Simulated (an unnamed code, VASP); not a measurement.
# The cost of calculations on CsSrF3

The system is a crystal of composition CsSrF3. A relaxation of cell and atoms at the r²SCAN+rVV10 level (10 atoms, 4×4×4 k mesh) finished in 2.3 min in the unnamed code, on 4 threads of an Intel Xeon at 2.5 GHz (Skylake/Cascade Lake).

Starting cell: 10 atoms, space group R-3, edges of 7.274 Å, angles of 53.8°, 23.29 Å³ per atom. Relaxation of cell and atoms, run with the unnamed code. Settings: plane waves to 500 eV with PAW; a 4×4×4 k mesh; no spin polarisation. r²SCAN+rVV10 took 2.3 min on 4 threads of an Intel Xeon at 2.5 GHz (Skylake/Cascade Lake). Result: relaxed volume 23.17 Å³/atom, gap 6.51 eV.

Starting cell: 10 atoms, space group R-3, edges of 7.148 Å, angles of 53°, 21.61 Å³ per atom. Relaxation of cell and atoms, computed with VASP 6.6.1. Settings: plane waves to 600 eV with PAW (Cs_sv, F, Sr_sv); a 4×4×4 k mesh; no spin polarisation; PBEsol. Result: relaxed volume 23.34 Å³/atom, gap 5.95 eV.

The r²SCAN+rVV10 run was launched with `dft run input.yaml --threads 4 --pin off --max-ram 4608MiB --backend cpu --events-out ev --progress --plain --runs-dir out`.

Times are wall-clock times, each measured once on a shared host, where other jobs can slow it. The times of the unnamed code are those of a development build of December 2026. Gaps are read on the k mesh, which can miss the band edges. Results belong to these settings; their convergence is not shown here.
